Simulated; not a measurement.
What r²SCAN and CCSD(T) cost for BSnHO

BSnHO has 4 atoms, and is taken here as neutral and with spin multiplicity 3, which need not be its ground state. A run at the CCSD(T)/def2-TZVPP level (126 basis functions) took 24 s, on 2 threads of an Arm Neoverse V1. Every run below took under a minute.

Neighbour distances: Sn–O 2.53 Å, B–Sn 2.73 Å, B–O 1.21 Å, B–H 1.14 Å. Single points, computed with an electronic-structure code. Settings: unrestricted. Each run used 2 threads of an Arm Neoverse V1.

Method     Basis                    Energy (hartree)  Wall time  Notes
r²SCAN-D4  def2-SVP (59 functions)  −314.91804        1.4 s      no search from other starts; core potential
HF         STO-3G (38 functions)    −6062.03581       0.64 s

No ratio is drawn from the two times, since the runs differ in settings.

Another geometry was used too. Neighbour distances: Sn–O 2.38 Å, B–Sn 2.50 Å, B–O 1.25 Å, B–H 1.18 Å. Single point, run with an electronic-structure code. Settings: def2-TZVPP (126 functions); unrestricted; core potential. CCSD(T) (6 frozen orbitals) took 24 s on 2 threads of an Arm Neoverse V1. Result: energy −314.17299 hartree, correlation energy −0.63220 hartree.

The CCSD(T)/def2-TZVPP run was launched with:
    dft run input.yaml --threads 2 --pin off --max-ram 4350MiB --events-out events.jsonl --progress --plain --runs-dir runs

Each time is the wall time of a single run on a host shared with other jobs, which makes it rough. The program was a development build of December 2026, and later builds may differ in speed. Unless noted, its times include a search for a lower state from other starts. Results belong to these settings; their convergence is not shown here.
